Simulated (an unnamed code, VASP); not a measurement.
# Timings for Al37N36: HSE06 and more

The system is a supercell of composition Al37N36 with a charge of +1 per cell. A run at the HSE06 level (73 atoms, 1×1×1 shifted k mesh) finished in 85 s in the unnamed code, on 8 threads of an Arm Neoverse V2.

Cell: 73 atoms, edges of 9.389, 9.389 and 10.035 Å, angles of 90°, 90° and 120°, 10.49 Å³ per atom. Single points with forces, computed with the unnamed code. Settings: a 1×1×1 shifted k mesh; no spin polarisation. Each one ran with 8 threads of an Arm Neoverse V2.

| Method | Basis | Gap (eV) | Largest force (eV/Å) | Wall time |
| --- | --- | --- | --- | --- |
| r²SCAN | PAW (an earlier set), 500 eV | 2.24 | 0.309 | 8.6 s |
| HSE06 | PAW (an earlier set), 420 eV | 2.83 | 0.373 | 85 s |

No ratio is drawn from the two times, since the runs differ in settings.

Cell: 73 atoms, edges of 9.389, 9.389 and 10.035 Å, angles of 90°, 90° and 120°, 10.49 Å³ per atom. Its atoms' positions may differ from those above. Single point with forces and stress, computed with VASP 6.6.1. Settings: plane waves to 520 eV with PAW (Al, N); a 1×1×1 shifted k mesh; no spin polarisation; PBE. Result: largest force 0.071 eV/Å.

A busy host probably lengthened the run of PBE.

The HSE06 run was launched with `dft run input.yaml --threads 8 --pin off --max-ram 19783MiB --backend cpu --events-out ev --progress --plain --runs-dir out`.

Times are wall-clock times, each measured once on a shared host, where other jobs can slow it. The unnamed code was a development build of December 2026, and later builds may differ in speed. Gaps lie between the cell's highest filled and lowest empty level on the k mesh. The 1×1×1 mesh is coarse, and a denser one would cost more. Results belong to these settings; their convergence is not shown here.
